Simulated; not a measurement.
# How long does CCSD(T) take for BN2H6?

BN2H6 (SMILES [BH2-]1[NH2+][NH2+]1) has 9 atoms, and is taken here with a charge of +1 and with spin multiplicity 1. A run at the CCSD(T)/def2-TZVP level (129 basis functions) needed 13 s, on 1 thread of an Arm Neoverse V2. Every run below took under a minute.

Neighbour distances: N–N 1.42 Å, B–N 1.54 Å, N–H 1.02 Å, B–H 1.17 Å. Single points, computed with an electronic-structure code. Hardware for each run: 1 thread of an Arm Neoverse V2.
- r²SCAN-D4 (def2-SVP, 72 functions; no search from other starts): 1.2 s; energy −137.48520 hartree
- HF (STO-3G, 21 functions): 0.08 s; energy −135.15140 hartree

No ratio is drawn from the two times, since the runs differ in settings.

Another geometry was used too. Neighbour distances: N–N 1.44 Å, B–N 1.59 Å, N–H 1.02 Å, B–H 1.19 Å. Single point, run with an electronic-structure code. Settings: def2-TZVP (129 functions). CCSD(T) (3 frozen orbitals) took 13 s on 1 thread of an Arm Neoverse V2. Result: energy −137.43257 hartree, correlation energy −0.57100 hartree.

The CCSD(T)/def2-TZVP run was launched with `dft run input.yaml --threads 1 --pin off --max-ram 2610MiB --events-out events.jsonl --progress --plain --runs-dir runs`.

Each time is the wall time of a single run on a host shared with other jobs, which makes it rough. The times of the program are those of a development build of December 2026. Unless noted, its times include a search for a lower state from other starts. Results belong to these settings; their convergence is not shown here.
